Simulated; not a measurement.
# What LDA and CCSD(T) cost for C2H8BIn

C2H8BIn (SMILES [BH2][InH][CH2]C) has 12 atoms, and is taken here as neutral and with spin multiplicity 1. A run at the CCSD(T)/def2-TZVPP level (255 basis functions) finished in 3.0 min, on 4 threads of an Arm Neoverse V2. Every run below took under five minutes.

Neighbour distances include: In–C 2.17 Å, In–B 2.24 Å, C–C 1.52 Å, In–H 1.74 Å. Single points, run with an electronic-structure code. Settings: core potential. Each one ran with 4 threads of an Arm Neoverse V2.

| Method | Basis | Energy (hartree) | Correlation energy (hartree) | HOMO–LUMO gap (eV) | Dipole (D) | Wall time | Notes |
| --- | --- | --- | --- | --- | --- | --- | --- |
| LDA | def2-TZVPP (255 functions) | −294.57204 | – | 2.46 | – | 1.2 s |  |
| revPBE-D4 | def2-TZVPP (255 functions) | −296.01551 | – | 2.64 | – | 1.9 s |  |
| B97M-V | def2-TZVPP (255 functions) | −295.99109 | – | 3.05 | – | 9.5 s |  |
| r²SCAN-D4 | def2-TZVPP (255 functions) | −295.97488 | – | 3.10 | 0.69 | 4.5 s | also forces |
| HSE06-D4 | def2-TZVPP (255 functions) | −295.83101 | – | 3.82 | – | 2.9 s |  |
| LC-ωPBE | def2-TZVPP (255 functions) | −295.93779 | – | 9.43 | – | 2.5 s |  |
| PBE0-D4 | def2-TZVPP (255 functions) | −295.84048 | – | 4.59 | – | 2.6 s |  |
| PBE-QIDH | def2-TZVPP (255 functions) | −295.61502 | – | – | – | 5.5 s | 7 frozen orbitals |
| MP2 | def2-QZVPP (493 functions) | −295.23184 | −0.96941 | – | – | 22 s | 7 frozen orbitals |
| RPA@PBE | def2-TZVPP (255 functions) | −295.45271 | −1.24790 | – | – | 7.0 s | 7 frozen orbitals |
| CCSD(T) | def2-TZVPP (255 functions) | −295.07890 | −0.82291 | – | – | 3.0 min | 7 frozen orbitals |

On like hardware and at like settings, PBE-QIDH/def2-TZVPP took about 4.4 times as long as LDA/def2-TZVPP, RPA@PBE/def2-TZVPP about 5.6 times and CCSD(T)/def2-TZVPP about 150 times. No ratio to LDA/def2-TZVPP is drawn for r²SCAN-D4/def2-TZVPP or MP2/def2-QZVPP, since the runs differ in settings.

The CCSD(T)/def2-TZVPP run was launched with `dft run in.yaml --threads 4 --pin off --events-out ev --progress --plain --max-ram 10444MiB`.

Times are wall-clock times, each measured once on a host shared with other jobs, which makes it rough. The times of the program are those of a development build of December 2026. Unless noted, its times include a search for a lower state from other starts. Results belong to these settings; their convergence is not shown here.
